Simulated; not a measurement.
# The cost of calculations on CH3BMgSi

CH3BMgSi has 7 atoms, and is taken here as neutral and with spin multiplicity 1. A run at the B3LYP-D4/def2-TZVPP level (178 basis functions) took 2.9 s, on 2 threads of an Arm Neoverse V2. Every run below took under a minute.

Neighbour distances include: Mg–Si 2.56 Å, B–Si 1.85 Å, Mg–C 2.06 Å, Mg–B 2.42 Å. Single points, computed with an electronic-structure code. Settings: def2-TZVPP (178 functions). Each one ran with 2 threads of an Arm Neoverse V2.

| Method | Energy (hartree) | HOMO–LUMO gap (eV) | Wall time |
| --- | --- | --- | --- |
| PBE-D4 | −553.82069 | – | 5.5 s |
| r²SCAN-D4 | −554.07986 | – | 12 s |
| B3LYP-D4 | −554.22849 | – | 2.9 s |
| PBE0-D4 | −553.85381 | 1.18 | 3.3 s |
| ωB97M-V | −554.07631 | – | 11 s |

With matching settings and hardware, r²SCAN-D4 took about 2.2 times as long as PBE-D4, and ωB97M-V about 1.9 times.

The B3LYP-D4 run was launched with `dft run in.yaml --threads 2 --pin off --events-out ev --progress --plain --max-ram 4352MiB`.

Times are wall-clock times, each measured once on a host shared with other jobs, which makes it rough. The program was a development build of December 2026, and later builds may differ in speed. Unless noted, its times include a search for a lower state from other starts. Results belong to these settings; their convergence is not shown here.
